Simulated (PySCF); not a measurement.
# How long does B3LYP take for C9H16P?

C9H16P (SMILES C#CC[PH+]1C(CC)C1CC) has 26 atoms, and is taken here with a charge of +1 and with spin multiplicity 1. An NMR calculation at the B3LYP/pcSseg-1 level (257 basis functions) finished in 71 s in PySCF, on 1 thread of an Arm Neoverse V1. Every run below took under five minutes.

Neighbour distances: C–P 1.81 to 1.82 Å, C–C 1.21 to 1.53 Å, P–H 1.41 Å, C–H 1.08 to 1.10 Å. NMR calculations, computed with PySCF 2.14.0 (with in-house routines). Settings: pcSseg-1 (257 functions); density fitting. Each one ran with 1 thread of an Arm Neoverse V1.
- B3LYP: 71 s; mean C shielding 143.0 ppm, mean H shielding 29.24 ppm, HOMO–LUMO gap 6.64 eV
- PBE0 (continuum solvent, chloroform): 73 s; mean C shielding 149.2 ppm, mean H shielding 29.10 ppm, HOMO–LUMO gap 7.45 eV

No ratio is drawn from the two times, since the runs differ in settings.

Times are wall-clock times, each measured once on a host shared with other jobs, which makes it rough. The results hold for the settings shown, and need not be converged.
